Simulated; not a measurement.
# LaGa63O96: results and run times by method

The system is a supercell of composition LaGa63O96. A run at the HSE06 level (160 atoms, 1×1×1 k mesh) needed 27 s, on one NVIDIA H100 GPU and 4 threads of an AMD EPYC 7R13 (Zen 3), building on an earlier run. Every run below took under a minute.

Cell: 160 atoms, edges of 12.456, 12.333 and 11.754 Å, angles of 90°, 103.7° and 90°, 10.96 Å³ per atom. Single points with forces, computed with an electronic-structure code. Settings: a 1×1×1 k mesh; no spin polarisation. Each one ran with one NVIDIA H100 GPU and 4 threads of an AMD EPYC 7R13 (Zen 3).
- PBE (plane waves to 420 eV with PAW (an earlier set); started from an earlier run): 2.7 s; gap 2.08 eV, largest force 0.030 eV/Å
- r²SCAN (plane waves to 500 eV with PAW (an earlier set)): 3.5 s; gap 2.72 eV, largest force 0.413 eV/Å
- HSE06 (plane waves to 420 eV with PAW (an earlier set); started from an earlier run; also populations and analysis of states): 27 s; gap 3.86 eV, largest force 0.337 eV/Å

No ratio to PBE is drawn for r²SCAN or HSE06, since the runs differ in settings. The gap is 1.78 eV wider with HSE06 than with PBE.

Each time is the wall time of a single run on a host shared with other jobs, which makes it rough. Other jobs may have used the GPU too. The times of the program are those of a development build of December 2026. Gaps lie between the cell's highest filled and lowest empty level on the k mesh. The results hold for the settings shown, and need not be converged.
